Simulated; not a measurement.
# K8Ta7CdO24: results and run times by method

The system is a supercell of composition K8Ta7CdO24 with a charge of −2 per cell. A run at the HSE06 level (40 atoms, 1×1×1 shifted k mesh) needed 47 s, on one NVIDIA H100 GPU and 2 threads of an AMD EPYC 7R13 (Zen 3). Every run below took under five minutes.

Cell: 40 atoms, edges of 7.971 Å, angles of 90°, 12.66 Å³ per atom. Single points with forces, populations and analysis of states, computed with an electronic-structure code. Settings: a 1×1×1 shifted k mesh; spin-polarised; symmetry off.

| Method | Basis | Gap (eV) | Largest force (eV/Å) | Net moment (μB) | Wall time | Hardware | Notes |
| --- | --- | --- | --- | --- | --- | --- | --- |
| r²SCAN | PAW, 500 eV | 0.11 | 0.147 | 1.00 | 97 s | 2 threads, AMD EPYC 7R13 (Zen 3) |  |
| HSE06 | PAW, 420 eV | 0.82 | 0.296 | 1.00 | 47 s | 1 × NVIDIA H100 + 2 threads, AMD EPYC 7R13 (Zen 3) | also fields on a grid |

No ratio is drawn from the two times, since the runs differ in hardware and settings.

The HSE06 run was launched with `dft run in.yaml --threads 2 --pin off --max-ram 20900MiB --runs-dir r --events-out ev --progress --plain --backend cuda --devices 0, --max-vram 18GiB`.

Each time is the wall time of a single run on a shared host, where other jobs can slow it. Other jobs may have used the GPU too. The program was a development build of December 2026, and later builds may differ in speed. With spin, its times can include a search for a lower state. Gaps lie between the cell's highest filled and lowest empty level on the k mesh. The 1×1×1 mesh is coarse, and a denser one would cost more. The results hold for the settings shown, and need not be converged.
